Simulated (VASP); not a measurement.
# What PBE and r²SCAN cost for Nb

The system is a slab of composition Nb. A run at the r²SCAN level (1 atom, 7×7×1 k mesh) finished in 3.1 min in VASP, with 1 MPI rank on an Intel Xeon 6975P-C (Granite Rapids). Every run below took under five minutes.

Cell: 1 atom, edges of 2.846, 2.846 and 14.000 Å, angles of 90°, 90° and 120°. Single point with populations and fields on a grid, computed with VASP 6.6.1. Settings: plane waves to 520 eV with PAW (Nb_sv); a 9×9×1 k mesh; spin-polarised. PBE took 2.1 min with 1 MPI rank on an AMD EPYC 7R43 (Zen 3). Result: no gap.

Another structure of this composition: 1 atom, edges of 3.188, 3.188 and 14.000 Å, angles of 90°. Single point with populations, computed with VASP 6.6.1. Settings: plane waves to 520 eV with PAW (Nb_sv); a 7×7×1 k mesh; spin-polarised. r²SCAN took 3.1 min with 1 MPI rank on an Intel Xeon 6975P-C (Granite Rapids). Result: no gap, net moment 0.33 μB.

The time of r²SCAN includes a first step with PBE, which took 29 s.

Each step of the r²SCAN run was launched with `mpirun -np 1 vasp_std > vasp.out`.

Each time is the wall time of a single run on a shared host, where other jobs can slow it. Results belong to these settings; their convergence is not shown here.
